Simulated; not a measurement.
# GeSi2HF2: results and run times by method

GeSi2HF2 has 6 atoms, and is taken here with a charge of +1 and with spin multiplicity 1. A run at the r²SCAN-D4/def2-SVP level (101 basis functions) needed 8.1 s, on 1 thread of an Intel Xeon at 2.5 GHz (Skylake/Cascade Lake).

Neighbour distances: Ge–F 1.82 to 1.85 Å, Si–Si 2.20 Å, Si–H 1.49 Å. No bond of normal length joins GeF2 and Si2H, which come within 2.65 Å. Single points, run with an electronic-structure code. Hardware for each run: 1 thread of an Intel Xeon at 2.5 GHz (Skylake/Cascade Lake).
- r²SCAN-D4 (def2-SVP, 101 functions; no search from other starts): 8.1 s; energy −2855.19930 hartree, HOMO–LUMO gap 0.48 eV
- HF (STO-3G, 47 functions): 4.8 s; energy −2819.26661 hartree

No ratio is drawn from the two times, since the runs differ in settings. A busy host probably lengthened the run of HF/STO-3G.

The r²SCAN-D4/def2-SVP run was launched with `dft run input.yaml --threads 1 --pin off --max-ram 2610MiB --events-out events.jsonl --progress --plain --runs-dir runs`.

Times are wall-clock times, each measured once on a shared host, where other jobs can slow it. The times of the program are those of a development build of December 2026. Unless noted, its times include a search for a lower state from other starts. Results belong to these settings; their convergence is not shown here.
